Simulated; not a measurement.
# The cost of calculations on CH2OS2

CH2OS2 has 6 atoms, and is taken here as neutral and with spin multiplicity 1. A run at the CCSD(T)/def2-TZVPP level (174 basis functions) took 33 s, on 2 threads of an Intel Xeon Platinum 8259CL (Cascade Lake).

Neighbour distances include: S–O 1.81 Å, C–S 1.58 Å, C–O 1.39 Å, O–H 0.97 Å. Single points, run with an electronic-structure code. Settings: def2-TZVPP (174 functions). Hardware for each run: 2 threads of an Intel Xeon Platinum 8259CL (Cascade Lake).
- PBE-D4: 1.9 s; energy −910.41053 hartree
- r²SCAN-D4: 3.4 s; energy −910.75052 hartree
- B3LYP-D4: 3.1 s; energy −910.91040 hartree
- PBE0-D4: 2.8 s; energy −910.46205 hartree, HOMO–LUMO gap 3.47 eV
- ωB97M-V: 7.5 s; energy −910.78748 hartree
- CCSD(T) (12 frozen orbitals): 33 s; energy −909.70523 hartree, correlation energy −0.80767 hartree

On like hardware and at like settings, r²SCAN-D4 took about 1.8 times as long as PBE-D4, ωB97M-V about 4.1 times and CCSD(T) about 18 times.

The CCSD(T) run was launched with `dft run in.yaml --threads 2 --pin off --events-out ev --progress --plain --max-ram 4352MiB`.

Each time is the wall time of a single run on a shared host, where other jobs can slow it. The program was a development build of December 2026, and later builds may differ in speed. Unless noted, its times include a search for a lower state from other starts. The results hold for the settings shown, and need not be converged.
